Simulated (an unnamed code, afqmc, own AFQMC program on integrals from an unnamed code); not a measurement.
# What PBE cost for CO

CO has 2 atoms, and is taken here with a charge of +1 and with spin multiplicity 4, which need not be its ground state. A run at the AFQMC/HF/cc-pVQZ level (110 basis functions) finished in afqmc, on one NVIDIA H100 GPU and 2 threads of an AMD EPYC 7R13 (Zen 3), building on an earlier run.

Neighbour distances: C–O 1.20 Å. Single points, run with the unnamed code.

| Method | Basis | Energy (hartree) | Correlation energy (hartree) | Wall time | Hardware | Notes |
| --- | --- | --- | --- | --- | --- | --- |
| LDA | cc-pVTZ (60 functions) | −111.68507 | – | 1.1 s | 1 thread, AMD EPYC 7B13 (Zen 3) | unrestricted |
| PBE | cc-pVTZ (60 functions) | −112.47757 | – | 2.4 s | 1 thread, AMD EPYC 7B13 (Zen 3) | unrestricted |
| r²SCAN | cc-pVTZ (60 functions) | −112.55990 | – | 2.2 s | 1 thread, AMD EPYC 7B13 (Zen 3) | unrestricted |
| HF | cc-pVTZ (60 functions) | −112.13565 | – | 0.51 s | 1 thread, AMD EPYC 7B13 (Zen 3) | unrestricted |
| B3LYP | cc-pVTZ (60 functions) | −112.60187 | – | 1.1 s | 1 thread, AMD EPYC 7B13 (Zen 3) | unrestricted |
| PBE0 | cc-pVTZ (60 functions) | −112.48435 | – | 1.1 s | 1 thread, AMD EPYC 7B13 (Zen 3) | unrestricted |
| ωB97M-V | cc-pVTZ (60 functions) | −112.56981 | – | 3.4 s | 1 thread, AMD EPYC 7B13 (Zen 3) | unrestricted |
| B2PLYP | cc-pVTZ (60 functions) | −112.52798 | – | 1.6 s | 1 thread, AMD EPYC 7B13 (Zen 3) | 2 frozen orbitals; unrestricted |
| MP2 | 6-31G (18 functions) | −112.14939 | −0.11583 | 0.33 s | 1 thread, AMD EPYC 7B13 (Zen 3) | 2 frozen orbitals; unrestricted |
| RPA@PBE | cc-pVTZ (60 functions) | −112.54869 | −0.43440 | 3.3 s | 1 thread, AMD EPYC 7B13 (Zen 3) | 2 frozen orbitals; unrestricted |
| CCSD(T) | cc-pVTZ (60 functions) | −112.40747 | −0.27182 | 3.4 s | 1 thread, AMD EPYC 7B13 (Zen 3) | 2 frozen orbitals; unrestricted |
| CCSD(T) | def2-TZVPP (62 functions) | −112.41077 | −0.26995 | 13 s | 1 × NVIDIA H100 + 1 thread, AMD EPYC 7R13 (Zen 3) | 2 frozen orbitals; unrestricted |
| CCSD(T) | def2-QZVPP (114 functions) | −112.43484 | −0.28897 | 6.5 s | 4 threads, Arm Neoverse V2 | 2 frozen orbitals; unrestricted |
| full CI | 6-31G (18 functions) | −112.19545 | – | 14 s | 1 thread, Arm Neoverse V1 | 2 frozen orbitals; restricted open-shell |

No ratio to PBE/cc-pVTZ is drawn for the higher levels, because of different hardware or settings or searches for a lower state.

The geometry is the same as above. Single point, run with afqmc (an in-house AFQMC program). Settings: cc-pVQZ (110 functions); unrestricted; 9 correlated electrons; integrals made beforehand; AFQMC/HF (phaseless, with the HF trial state; statistical error 1.45 millihartree). Result: energy −112.42997 hartree.

The AFQMC/HF/cc-pVQZ run was launched with `afqmc ham --method phaseless --trial hf --walkers 400 --populations 10 --least-time 40 --time-step 0.005 --steps-per-block 20 --equilibration-blocks 112 --max-blocks 4000 --target-error 0.0009000000000000001 --factor-cut 1e-05 --start spin_pure --seed 1330 --taylor-order 6`.

Each time is the wall time of a single run on a shared host, where other jobs can slow it. Other jobs may have used the GPU too. The times of the unnamed code are those of a development build of December 2026. Unless noted, its times include a search for a lower state from other starts. Results belong to these settings; their convergence is not shown here.
